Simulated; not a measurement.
# How long does PBE0 take for BNH5?

BNH5 has 7 atoms, and is taken here as neutral and with spin multiplicity 2. A geometry optimisation at the PBE0-D4/def2-SVP level (53 basis functions) took 13 s, on 2 threads of an Arm Neoverse V1. Every run below took under a minute.

Neighbour distances at the start: N–H 1.03 Å, B–H 1.20 to 1.21 Å. No bond of normal length joins BH3 and NH2, which come within 2.27 Å. Geometry optimisation, computed with an electronic-structure code. Settings: def2-SVP (53 functions); unrestricted. PBE0-D4 took 13 s on 2 threads of an Arm Neoverse V1. Result: energy −82.30172 hartree, dipole 1.92 D.

Neighbour distances at the start: N–H 1.04 Å, B–H 1.20 to 1.21 Å. No bond of normal length joins BH3 and NH2, which come within 2.26 Å. Geometry optimisation, computed with an electronic-structure code. Settings: def2-SVP (53 functions); unrestricted. r²SCAN took 31 s on 1 thread of an Intel Xeon Platinum 8375C (Ice Lake). Result: energy −82.35424 hartree, dipole 1.85 D.

The PBE0-D4 run was launched with `dft run input.yaml --threads 2 --pin off --max-ram 3072MiB --backend cpu --events-out ev --progress --plain --runs-dir out`.

Each time is the wall time of a single run on a host shared with other jobs, which makes it rough. The times of the program are those of a development build of December 2026. Unless noted, its times include a search for a lower state from other starts. Results belong to these settings; their convergence is not shown here.
